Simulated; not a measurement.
# Timings for CH7AlBeSi: HF and r²SCAN

CH7AlBeSi has 11 atoms, and is taken here as neutral and with spin multiplicity 1. A run at the r²SCAN-D4/def2-SVP level (94 basis functions) needed 1.8 s, on 2 threads of an Arm Neoverse V1. Every run below took under ten seconds.

Neighbour distances include: Al–Si 2.39 Å, Al–C 2.02 Å, Be–Si 2.26 Å, Be–Al 2.48 Å. Single points, run with an electronic-structure code. Each run used 2 threads of an Arm Neoverse V1.

| Method | Basis | Energy (hartree) | Wall time | Notes |
| --- | --- | --- | --- | --- |
| r²SCAN-D4 | def2-SVP (94 functions) | −588.59969 | 1.8 s | no search from other starts |
| HF | STO-3G (35 functions) | −580.48701 | 0.14 s |  |

No cost ratio is given, since the runs differ in settings.

The r²SCAN-D4/def2-SVP run was launched with `dft run input.yaml --threads 2 --pin off --max-ram 4350MiB --events-out events.jsonl --progress --plain --runs-dir runs`.

Each time is the wall time of a single run on a host shared with other jobs, which makes it rough. The times of the program are those of a development build of December 2026. Unless noted, its times include a search for a lower state from other starts. Results belong to these settings; their convergence is not shown here.
